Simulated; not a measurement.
How long does full CI take for YH?

YH has 2 atoms, and is taken here as neutral and with spin multiplicity 3, which need not be its ground state. A run at the full CI/def2-TZVPP level (70 basis functions) finished in 88 s, on 1 thread of an AMD EPYC.

Neighbour distances: Y–H 1.91 Å. Single points, run with an electronic-structure code. Settings: def2-TZVPP (70 functions); core potential.

Method    Energy (hartree)  Correlation energy (hartree)  Dipole (D)  Wall time  Hardware                                            Notes
PBE       −38.80771         –                             –           23 s       1 thread, AMD EPYC                                  unrestricted
revPBE    −38.84414         –                             –           24 s       1 thread, AMD EPYC                                  unrestricted
B97M-V    −38.82537         –                             –           1.7 min    1 thread, AMD EPYC                                  unrestricted
r²SCAN    −38.82374         –                             3.05        69 s       1 thread, AMD EPYC                                  unrestricted; also forces
HF        −38.38898         –                             –           7.1 s      1 thread, AMD EPYC                                  unrestricted
B3LYP     −38.82699         –                             –           19 s       1 thread, AMD EPYC                                  unrestricted
PBE0      −38.79546         –                             2.89        18 s       1 thread, AMD EPYC                                  unrestricted; also forces
ωB97M-V   −38.72015         –                             2.60        88 s       1 thread, AMD EPYC                                  unrestricted; also forces
B2PLYP    −38.66179         –                             –           26 s       1 thread, AMD EPYC                                  4 frozen orbitals; unrestricted
RPA@PBE   −38.50371         −0.12817                      –           43 s       1 thread, AMD EPYC                                  4 frozen orbitals; unrestricted
CCSD(T)   −38.43770         −0.04872                      –           12 s       1 × NVIDIA H100 + 2 threads, AMD EPYC 7R13 (Zen 3)  4 frozen orbitals; unrestricted
CCSDT(Q)  −38.43804         −0.04907                      –           2.5 min    1 thread, AMD EPYC                                  4 frozen orbitals; unrestricted
full CI   −38.43602         –                             –           88 s       1 thread, AMD EPYC                                  4 frozen orbitals; restricted open-shell

No ratio to PBE is drawn for the higher levels, because of different hardware or settings or searches for a lower state. CCSDT(Q) lies 0.34 millihartree below CCSD(T). A busy host probably lengthened the run of HF.

The full CI run was launched with:
    dft run in.yaml --threads 1 --pin off --events-out ev --progress --plain --max-ram 2393MiB

Each time is the wall time of a single run on a host shared with other jobs, which makes it rough. Other jobs may have used the GPU too. The times of the program are those of a development build of December 2026. Unless noted, its times include a search for a lower state from other starts. Results belong to these settings; their convergence is not shown here.
